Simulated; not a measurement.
Timings for C2H5AlO2: PBE, CCSD(T) and more

C2H5AlO2 has 10 atoms, and is taken here as neutral and with spin multiplicity 1. A run at the CCSD(T)/def2-TZVPP level (236 basis functions) took 96 s, on 4 threads of an Arm Neoverse V2. Every run below took under five minutes.

Neighbour distances include: Al–O 1.93 Å, Al–C 1.94 to 2.24 Å, C–O 1.26 Å, Al–H 1.58 Å. Single points, run with an electronic-structure code. Each run used 4 threads of an Arm Neoverse V2.

Method     Basis                       Energy (hartree)  Correlation energy (hartree)  HOMO–LUMO gap (eV)  Dipole (D)  Wall time  Notes
PBE-D4     def2-TZVPP (236 functions)  −471.89411        –                             4.73                1.38        1.9 s      also forces
r²SCAN-D4  def2-TZVPP (236 functions)  −472.14650        –                             5.23                1.48        3.7 s      also forces
B3LYP-D4   def2-TZVPP (236 functions)  −472.32767        –                             6.59                1.51        3.6 s      also forces
PBE0-D4    def2-TZVPP (236 functions)  −471.92283        –                             7.10                –           2.3 s
ωB97X-V    def2-TZVPP (236 functions)  −472.17683        –                             11.92               –           6.0 s
B2PLYP     def2-TZVPP (236 functions)  −472.00741        –                             –                   –           4.1 s      9 frozen orbitals
MP2        def2-QZVPP (448 functions)  −471.44629        −0.94064                      –                   –           16 s       9 frozen orbitals
CCSD(T)    def2-TZVPP (236 functions)  −471.42585        −0.93831                      –                   –           96 s       9 frozen orbitals

On like hardware and at like settings, r²SCAN-D4/def2-TZVPP took about 1.9 times as long as PBE-D4/def2-TZVPP, and B3LYP-D4/def2-TZVPP about 1.8 times. No ratio to PBE-D4/def2-TZVPP is drawn for the other higher levels, since the runs differ in settings.

The CCSD(T)/def2-TZVPP run was launched with:
    dft run in.yaml --threads 4 --pin off --events-out ev --progress --plain --max-ram 10444MiB

Each time is the wall time of a single run on a host shared with other jobs, which makes it rough. The times of the program are those of a development build of December 2026. Unless noted, its times include a search for a lower state from other starts. Results belong to these settings; their convergence is not shown here.
